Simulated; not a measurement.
# Li8Ba8F23 at 2 levels of theory: results, times and hardware

The system is a supercell of composition Li8Ba8F23 with a charge of +1 per cell. A run at the HSE06 level (39 atoms, 1×1×1 shifted k mesh) finished in 5.4 s, on one NVIDIA GB200 GPU and 8 threads of an Arm Neoverse V2. Every run below took under ten seconds.

Cell: 39 atoms, edges of 7.917 Å, angles of 90°, 12.72 Å³ per atom. Single point with forces, populations and analysis of states, run with an electronic-structure code. Settings: plane waves to 420 eV with PAW; a 1×1×1 shifted k mesh; no spin polarisation; symmetry off. HSE06 took 5.4 s on one NVIDIA GB200 GPU and 8 threads of an Arm Neoverse V2. Result: gap 8.71 eV, largest force 0.039 eV/Å.

Starting cell: 39 atoms, edges of 7.917 Å, angles of 90°, 12.72 Å³ per atom. Its atoms' positions may differ from those above. Relaxation of the atoms, run with an electronic-structure code. Further output: populations. Settings: plane waves to 420 eV with PAW; a 1×1×1 shifted k mesh; no spin polarisation; symmetry off. PBEsol took 2.9 s on one NVIDIA GB200 GPU and 8 threads of an Arm Neoverse V2. Result: gap 6.66 eV.

The HSE06 run was launched with `dft run in.yaml --threads 8 --pin off --max-ram 118750MiB --runs-dir r --events-out ev --progress --plain --backend cuda --devices 0, --max-vram 170GiB`.

Each time is the wall time of a single run on a shared host, where other jobs can slow it. Other jobs may have used the GPU too. The times of the program are those of a development build of December 2026. Gaps lie between the cell's highest filled and lowest empty level on the k mesh. The 1×1×1 mesh is coarse, and a denser one would cost more. The results hold for the settings shown, and need not be converged.
